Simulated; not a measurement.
# Timings for SiHTeO2F: HF and r²SCAN

SiHTeO2F (SMILES O[Si]1=[Te](F)O1) has 6 atoms, and is taken here as neutral and with spin multiplicity 1. A run at the r²SCAN-D4/def2-SVP level (91 basis functions) finished in 2.4 s, on 1 thread of an Arm Neoverse V2. Every run below took under ten seconds.

Neighbour distances include: Si–Te 2.85 Å, Te–F 1.99 Å, Te–O 1.94 Å, Si–O 1.61 to 1.68 Å. Single points, run with an electronic-structure code. Each one ran with 1 thread of an Arm Neoverse V2.

| Method | Basis | Energy (hartree) | Wall time | Notes |
| --- | --- | --- | --- | --- |
| r²SCAN-D4 | def2-SVP (91 functions) | −808.09775 | 2.4 s | no search from other starts; core potential |
| HF | STO-3G (52 functions) | −7078.98295 | 0.64 s |  |

No ratio is drawn from the two times, since the runs differ in settings.

The r²SCAN-D4/def2-SVP run was launched with `dft run input.yaml --threads 1 --pin off --max-ram 2610MiB --events-out events.jsonl --progress --plain --runs-dir runs`.

Each time is the wall time of a single run on a host shared with other jobs, which makes it rough. The times of the program are those of a development build of December 2026. Unless noted, its times include a search for a lower state from other starts. Results belong to these settings; their convergence is not shown here.
